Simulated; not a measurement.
# The cost of calculations on CH5KSn

CH5KSn (SMILES [CH3][SnH2][K]) has 8 atoms, and is taken here as neutral and with spin multiplicity 1. A run at the CCSD(T)/def2-TZVP level (144 basis functions) needed 27 s, on 2 threads of an Arm Neoverse V2. Every run below took under a minute.

Neighbour distances: K–Sn 3.19 Å, Sn–C 2.21 Å, Sn–H 1.74 Å, C–H 1.08 to 1.09 Å. Single points, run with an electronic-structure code. Hardware for each run: 2 threads of an Arm Neoverse V2.

| Method | Basis | Energy (hartree) | Wall time | Notes |
| --- | --- | --- | --- | --- |
| r²SCAN-D4 | def2-SVP (89 functions) | −855.22704 | 1.4 s | no search from other starts; core potential |
| HF | STO-3G (50 functions) | −6596.71777 | 0.30 s |  |

No ratio is drawn from the two times, since the runs differ in settings.

Another geometry was used too. Neighbour distances: K–Sn 3.34 Å, Sn–C 2.23 Å, Sn–H 1.76 Å, C–H 1.10 Å. Single point, run with an electronic-structure code. Settings: def2-TZVP (144 functions); core potential. CCSD(T) (10 frozen orbitals) took 27 s on 2 threads of an Arm Neoverse V2. Result: energy −854.01257 hartree, correlation energy −0.72739 hartree.

The CCSD(T)/def2-TZVP run was launched with `dft run input.yaml --threads 2 --pin off --max-ram 4350MiB --events-out events.jsonl --progress --plain --runs-dir runs`.

Each time is the wall time of a single run on a host shared with other jobs, which makes it rough. The program was a development build of December 2026, and later builds may differ in speed. Unless noted, its times include a search for a lower state from other starts. Results belong to these settings; their convergence is not shown here.
